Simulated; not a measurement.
# How long does r²SCAN take for C2H10NSi?

C2H10NSi (SMILES CC([NH3+])[SiH3]) has 14 atoms, and is taken here with a charge of +1 and with spin multiplicity 1. A run at the r²SCAN-D4/def2-SVP level (110 basis functions) took 1.9 s, on 2 threads of an Arm Neoverse V2. Every run below took under ten seconds.

Neighbour distances include: Si–C 1.96 Å, C–N 1.51 Å, C–C 1.52 Å, Si–H 1.45 to 1.46 Å. Single points, run with an electronic-structure code. Each run used 2 threads of an Arm Neoverse V2.
- r²SCAN-D4 (def2-SVP, 110 functions; no search from other starts): 1.9 s; energy −425.91479 hartree
- HF (STO-3G, 34 functions): 0.14 s; energy −419.83073 hartree

No ratio is drawn from the two times, since the runs differ in settings.

The r²SCAN-D4/def2-SVP run was launched with `dft run input.yaml --threads 2 --pin off --max-ram 4350MiB --events-out events.jsonl --progress --plain --runs-dir runs`.

Each time is the wall time of a single run on a shared host, where other jobs can slow it. The program was a development build of December 2026, and later builds may differ in speed. Unless noted, its times include a search for a lower state from other starts. The results hold for the settings shown, and need not be converged.
